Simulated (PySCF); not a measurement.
# Timings for C3H6CaS: M06-L, PBE0 and more

C3H6CaS has 11 atoms, and is taken here with a charge of +2 and with spin multiplicity 1. A run at the PBE0-D3(BJ)/def2-TZVP level (202 basis functions) needed 8.5 s in PySCF, on 1 thread of an Arm Neoverse V2.

Neighbour distances: Ca–S 2.64 Å, C–S 1.68 Å, C–C 1.47 Å, C–H 1.10 to 1.11 Å. Single points, computed with PySCF 2.14.0 (with in-house routines). Settings: def2-TZVP (202 functions); density fitting. Each run used 1 thread of an Arm Neoverse V2.

| Method | Energy (hartree) | HOMO–LUMO gap (eV) | Wall time |
| --- | --- | --- | --- |
| M06-L | −1193.16062 | 3.32 | 28 s |
| HF | −1190.91349 | 9.77 | 3.2 s |
| B97-2 | −1193.25144 | 4.74 | 8.0 s |
| BHandHLYP | −1193.11088 | 6.40 | 8.2 s |
| PBE0-D3(BJ) | −1192.72798 | 5.00 | 8.5 s |

With matching settings and hardware, PBE0-D3(BJ) took about 2.6 times as long as HF.

Times are wall-clock times, each measured once on a host shared with other jobs, which makes it rough. The results hold for the settings shown, and need not be converged.
